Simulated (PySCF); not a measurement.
LaH6O3 at 4 levels of theory: results, times and hardware

LaH6O3 has 10 atoms, and is taken here with a charge of +3 and with spin multiplicity 1. A run at the B3LYP level (104 basis functions) finished in 4.8 s in PySCF, on 2 threads of an Arm Neoverse V1, building on an earlier run. Every run below took under ten seconds.

Neighbour distances: La–O 2.41 Å, O–H 0.99 Å. Single points with forces, run with PySCF 2.14.0. Settings: La def2-SVP with ECP46, O def2-SVP, H def2-SVP (104 functions); density fitting; started from an earlier run. Each one ran with 2 threads of an Arm Neoverse V1.

Method     Energy (hartree)  HOMO–LUMO gap (eV)  Wall time
revPBE     −259.62352        5.50                5.2 s
r²SCAN     −259.55501        6.41                8.3 s
B3LYP      −259.66943        7.52                4.8 s
CAM-B3LYP  −259.54620        10.62               6.1 s

No ratio to revPBE is drawn for r²SCAN, B3LYP or CAM-B3LYP, because of a start from an earlier run.

The B3LYP run was launched with:
    OMP_NUM_THREADS=2 python run.py

Each time is the wall time of a single run on a shared host, where other jobs can slow it. The results hold for the settings shown, and need not be converged.
